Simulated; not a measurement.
# KThSe2: results and run times by method

The system is a crystal of composition KThSe2. A run at the r²SCAN level (4 atoms, 10×10×10 k mesh) took 39 s, on 2 threads of an Arm Neoverse V2. Every run below took under a minute.

Cell: 4 atoms, space group R-3m, edges of 8.269 Å, angles of 29.6°, 30.56 Å³ per atom. Single points with forces, stress and populations, run with an electronic-structure code. Settings: a 10×10×10 k mesh; no spin polarisation. Each run used 2 threads of an Arm Neoverse V2.
- LDA (plane waves to 420 eV with PAW): 15 s; no gap, pressure −3.7 GPa, largest force 0.231 eV/Å
- PBEsol (plane waves to 420 eV with PAW): 16 s; no gap, pressure −2.3 GPa, largest force 0.180 eV/Å
- r²SCAN (plane waves to 500 eV with PAW; also fields on a grid): 39 s; no gap, pressure −0.4 GPa, largest force 0.013 eV/Å

No ratio to LDA is drawn for r²SCAN, since the runs differ in settings.

The r²SCAN run was launched with `dft run input.yaml --threads 2 --pin off --max-ram 3072MiB --backend cpu --events-out ev --progress --plain --runs-dir out`.

Each time is the wall time of a single run on a shared host, where other jobs can slow it. The times of the program are those of a development build of December 2026. Results belong to these settings; their convergence is not shown here.
